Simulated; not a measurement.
# Timings for SiO2: PBEsol and PBE0

The system is a periodic cell of composition SiO2. A run at the PBE0 level (162 atoms, 1×1×1 k mesh) finished in 26 min, on 7 threads of an Arm Neoverse V2.

Cell: 162 atoms, space group P1, edges of 14.258, 14.258 and 10.450 Å, angles of 90°, 90° and 120°, 11.36 Å³ per atom. Single points with forces, populations and analysis of states, run with an electronic-structure code. Settings: plane waves to 420 eV with PAW; a 1×1×1 k mesh; no spin polarisation. Hardware for each run: 7 threads of an Arm Neoverse V2.

| Method | Gap (eV) | Largest force (eV/Å) | Wall time | Notes |
| --- | --- | --- | --- | --- |
| PBEsol | 5.05 | 23.958 | 67 s | also stress |
| PBE0 | 7.73 | 24.092 | 26 min |  |

No cost ratio is given, since the runs differ in settings. From PBEsol to PBE0 the gap goes from 5.05 to 7.73 eV. The forces show that the atoms are well away from equilibrium.

Times are wall-clock times, each measured once on a host shared with other jobs, which makes it rough. The program was a development build of December 2026, and later builds may differ in speed. Gaps are read on the k mesh, which can miss the band edges. Results belong to these settings; their convergence is not shown here.
